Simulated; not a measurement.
# The cost of calculations on Nb2SnSe

The system is a crystal of composition Nb2SnSe. A run at the r²SCAN level (8 atoms, 10×10×4 k mesh) needed 2.2 min, on 1 thread of an Intel Xeon at 2.5 GHz (Skylake/Cascade Lake). Every run below took under five minutes.

Cell: 8 atoms, space group P4/nmm, edges of 3.395, 3.395 and 14.177 Å, angles of 90°, 20.43 Å³ per atom. Single points with forces and stress, computed with an electronic-structure code. Settings: no spin polarisation. Each run used 1 thread of an Intel Xeon at 2.5 GHz (Skylake/Cascade Lake).
- PBE (plane waves to 420 eV with PAW; 6×6×2 mesh): 22 s; no gap, pressure 0.1 GPa, largest force 0.047 eV/Å
- r²SCAN (plane waves to 500 eV with PAW; 10×10×4 mesh): 2.2 min; no gap, pressure −1.5 GPa, largest force 0.153 eV/Å

No cost ratio is given, since the runs differ in settings.

The r²SCAN run was launched with `dft run input.yaml --threads 1 --pin off --max-ram 2560MiB --backend cpu --events-out ev --progress --plain --runs-dir out`.

Times are wall-clock times, each measured once on a host shared with other jobs, which makes it rough. The times of the program are those of a development build of December 2026. The results hold for the settings shown, and need not be converged.
